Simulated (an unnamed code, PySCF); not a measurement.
# How long does PBE0 take for C4H4BF3O?

C4H4BF3O (SMILES O=C1C(F)CC1B(F)F) has 13 atoms, and is taken here as neutral and with spin multiplicity 1. An NMR calculation at the PBE0/pcSseg-1 level (173 basis functions) needed 26 s in PySCF, on 1 thread of an Arm Neoverse V1.

Neighbour distances include: C–F 1.37 Å, C–O 1.19 Å, B–F 1.31 to 1.32 Å, C–C 1.53 to 1.55 Å. Single points, computed with the unnamed code. Each one ran with 4 threads of an Arm Neoverse V1.
- r²SCAN-D4 (def2-SVP, 146 functions; no search from other starts): energy −553.83947 hartree
- HF (STO-3G, 49 functions): energy −544.38129 hartree

Neighbour distances include: C–F 1.37 Å, C–O 1.19 Å, B–F 1.31 to 1.32 Å, C–C 1.53 to 1.55 Å. NMR calculation with field gradients, computed with PySCF 2.14.0 (with in-house routines). Settings: pcSseg-1 (173 functions); density fitting. PBE0 took 26 s on 1 thread of an Arm Neoverse V1. Result: mean C shielding 93.4 ppm, mean H shielding 28.23 ppm, HOMO–LUMO gap 6.20 eV.

The r²SCAN-D4/def2-SVP run was launched with `dft run input.yaml --threads 4 --pin off --max-ram 7830MiB --events-out events.jsonl --progress --plain --runs-dir runs`.

Times are wall-clock times, each measured once on a shared host, where other jobs can slow it. Results belong to these settings; their convergence is not shown here.
